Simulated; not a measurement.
# What PBE and CCSD(T) cost for CH3ClZn

CH3ClZn has 6 atoms, and is taken here as neutral and with spin multiplicity 1. A run at the CCSD(T)/def2-TZVPP level (179 basis functions) took 58 s, on 2 threads of an Arm Neoverse V2.

Neighbour distances include: Zn–C 1.89 Å, C–Cl 1.69 Å, Zn–H 1.54 Å, Cl–H 1.38 Å. Single points, computed with an electronic-structure code. Settings: def2-TZVPP (179 functions). Each one ran with 2 threads of an Arm Neoverse V2.

| Method | Energy (hartree) | Correlation energy (hartree) | HOMO–LUMO gap (eV) | Wall time | Notes |
| --- | --- | --- | --- | --- | --- |
| PBE-D4 | −2278.87451 | – | – | 2.2 s |  |
| r²SCAN-D4 | −2279.30679 | – | – | 5.5 s |  |
| B3LYP-D4 | −2279.44970 | – | – | 3.1 s |  |
| PBE0-D4 | −2278.92549 | – | 4.56 | 3.4 s |  |
| ωB97M-V | −2279.22235 | – | – | 10 s |  |
| CCSD(T) | −2277.66537 | −0.91407 | – | 58 s | 15 frozen orbitals |

At the same numerical settings on the same kind of machine, r²SCAN-D4 took about 2.5 times as long as PBE-D4, ωB97M-V about 4.5 times and CCSD(T) about 26 times.

The CCSD(T) run was launched with `dft run in.yaml --threads 2 --pin off --events-out ev --progress --plain --max-ram 4352MiB`.

Each time is the wall time of a single run on a shared host, where other jobs can slow it. The program was a development build of December 2026, and later builds may differ in speed. Unless noted, its times include a search for a lower state from other starts. Results belong to these settings; their convergence is not shown here.
